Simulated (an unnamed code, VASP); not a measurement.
# B2AsN: results and run times by method

The system is a crystal of composition B2AsN. A run at the HSE06 level (8 atoms, 6×6×4 k mesh) finished in 2.4 min in the unnamed code, on 4 threads of an Arm Neoverse V2.

Cell: 8 atoms, space group Cm, edges of 5.116, 5.116 and 5.226 Å, angles of 99.7°, 99.7° and 34.1°, 9.44 Å³ per atom. Single points with forces, stress and bands on a path, computed with the unnamed code. Settings: no spin polarisation. Each run used 4 threads of an Arm Neoverse V2.

| Method | Basis | k mesh | Gap (eV) | Pressure (GPa) | Largest force (eV/Å) | Wall time | Notes |
| --- | --- | --- | --- | --- | --- | --- | --- |
| PBE | PAW, 420 eV | 8×8×6 | 0.16 | 2.5 | 0.242 | 8.9 s |  |
| r²SCAN | PAW, 500 eV | 8×8×6 | 0.36 | 0.0 | 0.004 | 15 s |  |
| HSE06 | PAW, 420 eV | 6×6×4 | 0.91 | −2.6 | 0.231 | 2.4 min |  |
| PBE0 | PAW, 420 eV | 6×6×4 | 1.61 | −2.6 | 0.219 | 2.4 min | also fields on a grid |

No ratio to PBE is drawn for r²SCAN, HSE06 or PBE0, since the runs differ in settings.

Starting cell: 8 atoms, space group Cm, edges of 5.131, 5.131 and 5.253 Å, angles of 99.6°, 99.6° and 34.1°, 9.54 Å³ per atom. Relaxation of cell and atoms, computed with VASP 6.6.1. Settings: plane waves to 660 eV with PAW (As, B, N); an 8×8×4 k mesh; no spin polarisation. r²SCAN result: relaxed volume 9.47 Å³/atom, gap 0.35 eV.

r²SCAN includes a first relaxation with PBE.

The HSE06 run was launched with `dft run input.yaml --threads 4 --pin off --max-ram 6451MiB --backend cpu --events-out ev --progress --plain --runs-dir out`.

Times are wall-clock times, each measured once on a shared host, where other jobs can slow it. The times of the unnamed code are those of a development build of December 2026. Gaps are read on the k mesh, which can miss the band edges. The results hold for the settings shown, and need not be converged.
